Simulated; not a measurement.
# What PBE and r²SCAN cost for Mo3Pt

The system is a crystal of composition Mo3Pt. A run at the r²SCAN level (8 atoms, 6×6×8 k mesh) needed 28 s, on 1 thread of an Intel Xeon at 2.7 GHz.

Starting cell: 8 atoms, space group P6_3/mmc, edges of 4.956, 4.956 and 8.784 Å, angles of 90°, 90° and 120°, 23.36 Å³ per atom. Relaxation of cell and atoms, computed with an electronic-structure code. Settings: plane waves to 420 eV with PAW; a 4×4×2 k mesh; no spin polarisation. PBE took 62 s on 1 thread of an Intel Xeon at 2.7 GHz. Result: relaxed volume 16.77 Å³/atom, no gap.

Another cell: 8 atoms, space group P6_3/mmc, edges of 5.705, 5.705 and 4.467 Å, angles of 90°, 90° and 120°, 15.74 Å³ per atom. Single point with forces and stress, computed with an electronic-structure code. Settings: plane waves to 500 eV with PAW; a 6×6×8 k mesh; no spin polarisation. r²SCAN took 28 s on 1 thread of an Intel Xeon at 2.7 GHz. Result: no gap, pressure −3.7 GPa, largest force 0.149 eV/Å.

The r²SCAN run was launched with `dft run input.yaml --threads 1 --pin off --max-ram 2560MiB --backend cpu --events-out ev --progress --plain --runs-dir out`.

Times are wall-clock times, each measured once on a shared host, where other jobs can slow it. The program was a development build of December 2026, and later builds may differ in speed. Results belong to these settings; their convergence is not shown here.
